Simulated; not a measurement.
# How long does r²SCAN take for AlSiNH8O?

AlSiNH8O has 12 atoms, and is taken here as neutral and with spin multiplicity 1. A geometry optimisation at the r²SCAN-D4/def2-SVP level (104 basis functions) took 61 s, on 4 threads of an Arm Neoverse V2. Every run below took under five minutes.

Neighbour distances at the start include: Si–N 1.79 Å, Al–O 1.73 Å, Si–H 1.48 to 1.52 Å, Al–H 1.58 to 1.60 Å. No bond of normal length joins SiNH5 and AlH3O, which come within 2.05 Å. Geometry optimisation, run with an electronic-structure code. Settings: def2-SVP (104 functions). r²SCAN-D4 took 61 s on 4 threads of an Arm Neoverse V2. Result: energy −666.36520 hartree, dipole 2.73 D.

Neighbour distances at the start include: Al–O 1.70 Å, Si–N 1.74 Å, Si–H 1.48 Å, Al–H 1.57 Å. No bond of normal length joins AlH3O and SiNH5, which come within 1.88 Å. Geometry optimisation, run with an electronic-structure code. Settings: 6-31G* (84 functions). HF took 95 s on 1 thread of an Arm Neoverse N1. Result: energy −664.86370 hartree, dipole 3.98 D.

The r²SCAN-D4/def2-SVP run was launched with `dft run input.yaml --threads 4 --pin off --max-ram 5120MiB --backend cpu --events-out ev --progress --plain --runs-dir out`.

Each time is the wall time of a single run on a host shared with other jobs, which makes it rough. The program was a development build of December 2026, and later builds may differ in speed. Unless noted, its times include a search for a lower state from other starts. Results belong to these settings; their convergence is not shown here.
